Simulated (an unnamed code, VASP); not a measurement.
# Timings for CsH: PBE, HSE06 and more

The system is a slab of composition CsH. A run at the HSE06 level (2 atoms, 6×6×1 k mesh) needed 35 s in the unnamed code, on one NVIDIA H100 GPU and 2 threads of an AMD EPYC 7R13 (Zen 3).

Cell: 2 atoms, edges of 5.088, 5.088 and 24.600 Å, angles of 90°, 90° and 120°. Single points with forces, stress and bands on a path, computed with the unnamed code. Settings: a 6×6×1 k mesh; no spin polarisation.

| Method | Basis | Gap (eV) | Wall time | Hardware | Notes |
| --- | --- | --- | --- | --- | --- |
| PBE | PAW, 420 eV | 2.56 | 4.1 s | 2 threads, Arm Neoverse V1 |  |
| r²SCAN | PAW, 500 eV | 3.13 | 9.0 s | 2 threads, AMD EPYC 7R13 (Zen 3) | also fields on a grid |
| HF | PAW, 420 eV | 6.93 | 46 s | 1 × NVIDIA H100 + 2 threads, AMD EPYC 7R13 (Zen 3) |  |
| HSE06 | PAW, 420 eV | 3.32 | 35 s | 1 × NVIDIA H100 + 2 threads, AMD EPYC 7R13 (Zen 3) |  |
| PBE0 | PAW, 420 eV | 3.95 | 33 s | 1 × NVIDIA H100 + 2 threads, AMD EPYC 7R13 (Zen 3) |  |

No ratio to PBE is drawn for r²SCAN, HSE06 or PBE0, since the runs differ in hardware or settings. The gap is 0.76 eV wider with HSE06 than with PBE.

Another structure of this composition, at the start: 2 atoms, edges of 5.042, 5.042 and 24.600 Å, angles of 90°, 90° and 120°. Relaxations of the atoms and part of the cell, computed with the unnamed code. Settings: a 6×6×1 k mesh; no spin polarisation. Each one ran with one NVIDIA H100 GPU and 2 threads of an AMD EPYC 7R13 (Zen 3).

| Method | Basis | Gap (eV) | Wall time | Notes |
| --- | --- | --- | --- | --- |
| PBEsol | PAW, 420 eV | 2.59 | 13 s |  |
| r²SCAN | PAW, 500 eV | 3.13 | 16 s | also fields on a grid |

No cost ratio is given, since the runs differ in settings.

Cell: 2 atoms, edges of 5.088, 5.088 and 24.600 Å, angles of 90°, 90° and 120°. Single points with forces and stress, computed with VASP 6.6.1. Settings: a 6×6×1 k mesh; no spin polarisation.

| Method | Basis | Gap (eV) | Hardware | Notes |
| --- | --- | --- | --- | --- |
| PBE | PAW (Cs_sv, H), 400 eV | 2.56 | 1 MPI rank, Intel Xeon Platinum 8481C (Sapphire Rapids) | also fields on a grid |
| r²SCAN | PAW (Cs_sv, H), 440 eV | 3.11 | 1 MPI rank, Intel Xeon Platinum 8481C (Sapphire Rapids) |  |
| HF | PAW (Cs_sv, H), 400 eV | 6.75 | 1 MPI rank, Intel Xeon | also fields on a grid |
| PBE0 | PAW (Cs_sv, H), 400 eV | 3.90 | 1 MPI rank, Intel Xeon |  |

From PBE to PBE0 the gap goes from 2.56 to 3.90 eV.

The starting cell is the same as just above. Relaxation of the atoms and part of the cell, computed with the unnamed code. Settings: plane waves to 420 eV with PAW; a 6×6×1 k mesh; no spin polarisation. HSE06 took 2.0 min on one NVIDIA H100 GPU and 2 threads of an AMD EPYC 7R13 (Zen 3). Result: gap 3.31 eV.

Each step of the PBE0 (VASP) run was launched with `mpirun -np 1 vasp_std > vasp.out`.

Each time is the wall time of a single run on a shared host, where other jobs can slow it. Other jobs may have used the GPU too. The unnamed code was a development build of December 2026, and later builds may differ in speed. Gaps lie between the cell's highest filled and lowest empty level on the k mesh. Results belong to these settings; their convergence is not shown here.
